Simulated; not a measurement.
# Timings for CH2O2S: BLYP, CCSD(T) and more

CH2O2S (SMILES OC(O)=S) has 6 atoms, and is taken here as neutral and with spin multiplicity 1. A run at the CCSD(T)/def2-TZVPP level (163 basis functions) took 15 s, on 2 threads of an Intel Xeon Platinum 8581C (Emerald Rapids). Every run below took under a minute.

Neighbour distances: C–S 1.63 Å, C–O 1.32 to 1.34 Å, O–H 0.97 Å. Single points, computed with an electronic-structure code. Hardware for each run: 2 threads of an Intel Xeon Platinum 8581C (Emerald Rapids).

| Method | Basis | Energy (hartree) | Correlation energy (hartree) | HOMO–LUMO gap (eV) | Dipole (D) | Wall time | Notes |
| --- | --- | --- | --- | --- | --- | --- | --- |
| BLYP-D4 | def2-TZVPP (163 functions) | −588.02617 | – | 3.77 | – | 0.85 s |  |
| revPBE-D4 | def2-TZVPP (163 functions) | −587.93672 | – | 3.85 | – | 0.85 s |  |
| B97M-V | def2-TZVPP (163 functions) | −587.90251 | – | 4.40 | – | 2.6 s |  |
| r²SCAN-D4 | def2-TZVPP (163 functions) | −587.93156 | – | 4.24 | 3.38 | 1.9 s | also forces |
| BHLYP-D4 | def2-TZVPP (163 functions) | −587.94895 | – | 8.22 | – | 1.2 s |  |
| HSE06-D4 | def2-TZVPP (163 functions) | −587.69531 | – | 5.23 | – | 1.2 s |  |
| PBE0-D4 | def2-TZVPP (163 functions) | −587.71113 | – | 6.02 | – | 1.2 s |  |
| B2PLYP | def2-TZVPP (163 functions) | −587.79482 | – | – | – | 2.2 s | 8 frozen orbitals |
| MP2 | def2-QZVPP (301 functions) | −587.26880 | −0.86421 | – | – | 7.0 s | 8 frozen orbitals |
| RPA@PBE | def2-TZVPP (163 functions) | −587.57236 | −1.23920 | – | – | 1.8 s | 8 frozen orbitals |
| CCSD(T) | def2-TZVPP (163 functions) | −587.23658 | −0.85178 | – | – | 15 s | 8 frozen orbitals |

On like hardware and at like settings, B2PLYP/def2-TZVPP took about 0.83 times as long as B97M-V/def2-TZVPP, RPA@PBE/def2-TZVPP about 0.67 times and CCSD(T)/def2-TZVPP about 5.6 times. A ratio under one can come from fewer iterations or a quieter host. No ratio to B97M-V/def2-TZVPP is drawn for MP2/def2-QZVPP, since the runs differ in settings.

The CCSD(T)/def2-TZVPP run was launched with `dft run in.yaml --threads 2 --pin off --events-out ev --progress --plain --max-ram 4352MiB`.

Times are wall-clock times, each measured once on a host shared with other jobs, which makes it rough. The times of the program are those of a development build of December 2026. Unless noted, its times include a search for a lower state from other starts. The results hold for the settings shown, and need not be converged.
